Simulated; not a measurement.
# What HF and r²SCAN cost for C2H3AlP

C2H3AlP (SMILES [C]1[C-]2[AlH2-][PH+]12) has 7 atoms, and is taken here with a charge of −1 and with spin multiplicity 1. A run at the r²SCAN-D4/def2-SVPD level (112 basis functions) took 3.3 s, on 2 threads of an Intel Xeon at 2.5 GHz (Skylake/Cascade Lake). Every run below took under ten seconds.

Neighbour distances include: Al–P 2.44 Å, C–P 1.86 to 2.02 Å, Al–C 1.95 Å, C–C 1.32 Å. Single points, computed with an electronic-structure code. Hardware for each run: 2 threads of an Intel Xeon at 2.5 GHz (Skylake/Cascade Lake).
- r²SCAN-D4 (def2-SVPD, 112 functions; no search from other starts): 3.3 s; energy −661.41276 hartree, HOMO–LUMO gap 4.02 eV
- HF (STO-3G, 31 functions): 0.41 s; energy −652.20489 hartree

No cost ratio is given, since the runs differ in settings.

The r²SCAN-D4/def2-SVPD run was launched with `dft run input.yaml --threads 2 --pin off --max-ram 4350MiB --events-out events.jsonl --progress --plain --runs-dir runs`.

Each time is the wall time of a single run on a shared host, where other jobs can slow it. The times of the program are those of a development build of December 2026. Unless noted, its times include a search for a lower state from other starts. The results hold for the settings shown, and need not be converged.
